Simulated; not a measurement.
# What PBE and CCSD(T) cost for Ge2S4

Ge2S4 has 6 atoms, and is taken here as neutral and with spin multiplicity 1. A run at the CCSD(T)/def2-SVP level (136 basis functions) took 14 s, on 4 threads of an Arm Neoverse V2, building on an earlier run. Every run below took under a minute.

Neighbour distances: Ge–S 2.25 to 2.72 Å, S–S 2.06 to 2.17 Å. Single points, run with an electronic-structure code. Settings: no search from other starts; started from an earlier run. Each run used 4 threads of an Arm Neoverse V2.

| Method | Basis | Energy (hartree) | Correlation energy (hartree) | HOMO–LUMO gap (eV) | Dipole (D) | Wall time | Notes |
| --- | --- | --- | --- | --- | --- | --- | --- |
| BLYP-D4 | def2-TZVP (244 functions) | −5747.12099 | – | 2.12 | – | 2.9 s |  |
| PBE-D4 | def2-TZVP (244 functions) | −5745.68871 | – | 2.14 | 0.88 | 3.7 s | also forces |
| r²SCAN-D4 | def2-TZVP (244 functions) | −5746.83368 | – | 2.43 | – | 7.5 s |  |
| BHLYP-D4 | def2-TZVP (244 functions) | −5746.91172 | – | 5.72 | – | 7.5 s |  |
| PBE0-D4 | def2-TZVP (244 functions) | −5745.89346 | – | 3.94 | – | 8.0 s |  |
| B2PLYP | def2-TZVP (244 functions) | −5745.70753 | – | – | – | 9.0 s | 38 frozen orbitals |
| MP2 | def2-TZVP (244 functions) | −5742.13760 | −1.14672 | – | – | 6.0 s | 38 frozen orbitals |
| CCSD(T) | def2-SVP (136 functions) | −5740.90322 | −1.00326 | – | – | 14 s | 38 frozen orbitals |

No ratio to PBE-D4/def2-TZVP is drawn for the higher levels, since the runs differ in settings.

The CCSD(T)/def2-SVP run was launched with `dft run in.yaml --threads 4 --pin off --events-out ev --progress --plain --max-ram 4787MiB`.

Each time is the wall time of a single run on a host shared with other jobs, which makes it rough. The times of the program are those of a development build of December 2026. The results hold for the settings shown, and need not be converged.
